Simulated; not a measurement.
What PBE and HSE06 cost for Hf31AsO63

The system is a supercell of composition Hf31AsO63. A run at the HSE06 level (95 atoms, 1×1×1 k mesh) needed 83 s, on one NVIDIA H100 GPU and 4 threads of an AMD EPYC 7R13 (Zen 3), building on an earlier run. Every run below took under five minutes.

Cell: 95 atoms, edges of 10.323, 10.425 and 10.705 Å, angles of 90°, 99.7° and 90°, 11.96 Å³ per atom. Single points with forces, run with an electronic-structure code. Settings: spin-polarised; total moment held. Each one ran with one NVIDIA H100 GPU and 4 threads of an AMD EPYC 7R13 (Zen 3).

Method  Basis                         k mesh         Gap (eV)  Largest force (eV/Å)  Net moment (μB)  Wall time  Notes
PBE     PAW (an earlier set), 420 eV  2×2×2 shifted  0.80      0.039                 1.00             36 s       started from an earlier run; also populations, field gradients and analysis of states
r²SCAN  PAW (an earlier set), 500 eV  1×1×1          1.24      0.702                 1.00             7.2 s
HSE06   PAW (an earlier set), 420 eV  1×1×1          1.86      0.912                 1.00             83 s       started from an earlier run; also populations, field gradients and analysis of states

No ratio to PBE is drawn for r²SCAN or HSE06, since the runs differ in settings.

Each time is the wall time of a single run on a host shared with other jobs, which makes it rough. Other jobs may have used the GPU too. The program was a development build of December 2026, and later builds may differ in speed. With spin, its times can include a search for a lower state. Gaps lie between the cell's highest filled and lowest empty level on the k mesh. Results belong to these settings; their convergence is not shown here.
